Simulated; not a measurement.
# C2H7AlB: results and run times by method

C2H7AlB (SMILES CB[CH2][AlH]) has 11 atoms, and is taken here as neutral and with spin multiplicity 2. A run at the CCSD(T)/def2-SVP level (95 basis functions) needed 12 s, on 2 threads of an Intel Xeon Platinum 8488C (Sapphire Rapids). Every run below took under a minute.

Neighbour distances include: Al–C 2.02 Å, B–C 1.54 to 1.58 Å, Al–H 1.62 Å, C–H 1.11 Å. Single points, computed with an electronic-structure code. Settings: unrestricted. Each run used 2 threads of an Intel Xeon Platinum 8488C (Sapphire Rapids).
- PBE0 (def2-TZVPD, 217 functions; also forces): 11 s; energy −347.44796 hartree, dipole 1.25 D
- MP2 (def2-TZVPP, 233 functions; 8 frozen orbitals): 6.3 s; energy −346.94071 hartree, correlation energy −0.51626 hartree
- CCSD(T) (def2-SVP, 95 functions; 8 frozen orbitals): 12 s; energy −346.71798 hartree, correlation energy −0.49021 hartree

No ratio to PBE0/def2-TZVPD is drawn for MP2/def2-TZVPP or CCSD(T)/def2-SVP, since the runs differ in settings.

Another geometry was used too. Neighbour distances include: Al–C 2.04 Å, B–C 1.54 to 1.58 Å, Al–H 1.60 Å, C–H 1.09 to 1.10 Å. Single point, run with an electronic-structure code. Settings: def2-SVP (95 functions); unrestricted; no search from other starts. r²SCAN-D4 took 2.2 s on 2 threads of an Intel Xeon Platinum 8488C (Sapphire Rapids). Result: energy −347.40099 hartree.

The CCSD(T)/def2-SVP run was launched with `dft run input.yaml --threads 2 --pin off --max-ram 4350MiB --events-out events.jsonl --progress --plain --runs-dir runs`.

Each time is the wall time of a single run on a host shared with other jobs, which makes it rough. The program was a development build of December 2026, and later builds may differ in speed. Unless noted, its times include a search for a lower state from other starts. Results belong to these settings; their convergence is not shown here.
